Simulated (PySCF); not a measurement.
# How long does PBE0 take for C9H12Si?

C9H12Si (SMILES c1ccc(C2C[SiH2]C2)cc1) has 22 atoms, and is taken here as neutral and with spin multiplicity 1. An NMR calculation at the PBE0/pcSseg-1 level (237 basis functions) took 90 s in PySCF, on 1 thread of an Arm Neoverse N1. Every run below took under five minutes.

Neighbour distances: Si–C 1.89 Å, C–C 1.39 to 1.57 Å, Si–H 1.50 Å, C–H 1.09 to 1.10 Å. NMR calculations, computed with PySCF 2.14.0 (with in-house routines). Settings: pcSseg-1 (237 functions); density fitting. Each run used 1 thread of an Arm Neoverse N1.
- PBE0 (continuum solvent, water): 90 s; mean C shielding 83.8 ppm, mean H shielding 26.36 ppm, HOMO–LUMO gap 6.66 eV
- mPW1PW91: 87 s; mean C shielding 83.1 ppm, mean H shielding 26.56 ppm, HOMO–LUMO gap 6.65 eV

No cost ratio is given, since the runs differ in settings.

Times are wall-clock times, each measured once on a host shared with other jobs, which makes it rough. Results belong to these settings; their convergence is not shown here.
